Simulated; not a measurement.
# C2H10GeSn: results and run times by method

C2H10GeSn (SMILES [CH3][GeH2][CH2][SnH3]) has 14 atoms, and is taken here as neutral and with spin multiplicity 1. A run at the r²SCAN-D4/def2-SVP level (136 basis functions) finished in 12 s, on 2 threads of an Intel Xeon at 2.5 GHz (Skylake/Cascade Lake). Every run below took under a minute.

Neighbour distances include: Sn–C 2.15 Å, Ge–C 1.96 to 1.97 Å, Sn–H 1.66 Å, Ge–H 1.50 to 1.51 Å. Single points, run with an electronic-structure code. Each one ran with 2 threads of an Intel Xeon at 2.5 GHz (Skylake/Cascade Lake).
- r²SCAN-D4 (def2-SVP, 136 functions; no search from other starts; core potential): 12 s; energy −2373.19291 hartree
- HF (STO-3G, 65 functions): 5.1 s; energy −8095.74043 hartree

No ratio is drawn from the two times, since the runs differ in settings.

The r²SCAN-D4/def2-SVP run was launched with `dft run input.yaml --threads 2 --pin off --max-ram 4350MiB --events-out events.jsonl --progress --plain --runs-dir runs`.

Each time is the wall time of a single run on a shared host, where other jobs can slow it. The program was a development build of December 2026, and later builds may differ in speed. Unless noted, its times include a search for a lower state from other starts. The results hold for the settings shown, and need not be converged.
